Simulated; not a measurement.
NbIn15O24: results and run times by method

The system is a supercell of composition NbIn15O24. A run at the HSE06 level (40 atoms, 1×1×1 shifted k mesh) needed 2.3 min, on 8 threads of an Arm Neoverse N1, building on an earlier run.

Cell: 40 atoms, edges of 8.910 Å, angles of 109.5°, 13.61 Å³ per atom. Single points with forces, run with an electronic-structure code. Settings: a 1×1×1 shifted k mesh; no spin polarisation. Hardware for each run: 8 threads of an Arm Neoverse N1.

Method  Basis                         Gap (eV)  Largest force (eV/Å)  Wall time  Notes
PBE     PAW (an earlier set), 550 eV  0.20      0.022                 11 s
r²SCAN  PAW (an earlier set), 500 eV  0.22      0.253                 14 s
HSE06   PAW (an earlier set), 420 eV  0.62      0.296                 2.3 min    started from an earlier run; also populations and analysis of states

No ratio to PBE is drawn for r²SCAN or HSE06, since the runs differ in settings. At one k point in this cell, the results of HSE06 may be off.

The HSE06 run was launched with:
    dft run input.yaml --threads 8 --pin off --max-ram 18841MiB --backend cpu --events-out ev --progress --plain --runs-dir out

Each time is the wall time of a single run on a host shared with other jobs, which makes it rough. The program was a development build of December 2026, and later builds may differ in speed. Gaps lie between the cell's highest filled and lowest empty level on the k mesh. The 1×1×1 mesh is coarse, and a denser one would cost more. The results hold for the settings shown, and need not be converged.
